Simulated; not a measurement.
# Timings for CH5Si2: HF and r²SCAN

CH5Si2 (SMILES C=[SiH][SiH2]) has 8 atoms, and is taken here as neutral and with spin multiplicity 2. A run at the r²SCAN-D4/def2-SVP level (75 basis functions) needed 3.6 s, on 1 thread of an Arm Neoverse V2. Every run below took under ten seconds.

Neighbour distances: Si–Si 2.24 Å, Si–C 1.76 Å, Si–H 1.46 to 1.47 Å, C–H 1.08 Å. Single points, run with an electronic-structure code. Settings: unrestricted. Each one ran with 1 thread of an Arm Neoverse V2.

| Method | Basis | Energy (hartree) | Wall time | Notes |
| --- | --- | --- | --- | --- |
| r²SCAN-D4 | def2-SVP (75 functions) | −619.70616 | 3.6 s | no search from other starts |
| HF | STO-3G (28 functions) | −611.39979 | 0.24 s |  |

No ratio is drawn from the two times, since the runs differ in settings. ⟨S²⟩ of the unrestricted determinant reaches 1.35, against 0.75 for a pure spin state.

The r²SCAN-D4/def2-SVP run was launched with `dft run input.yaml --threads 1 --pin off --max-ram 2610MiB --events-out events.jsonl --progress --plain --runs-dir runs`.

Times are wall-clock times, each measured once on a host shared with other jobs, which makes it rough. The times of the program are those of a development build of December 2026. Unless noted, its times include a search for a lower state from other starts. The results hold for the settings shown, and need not be converged.
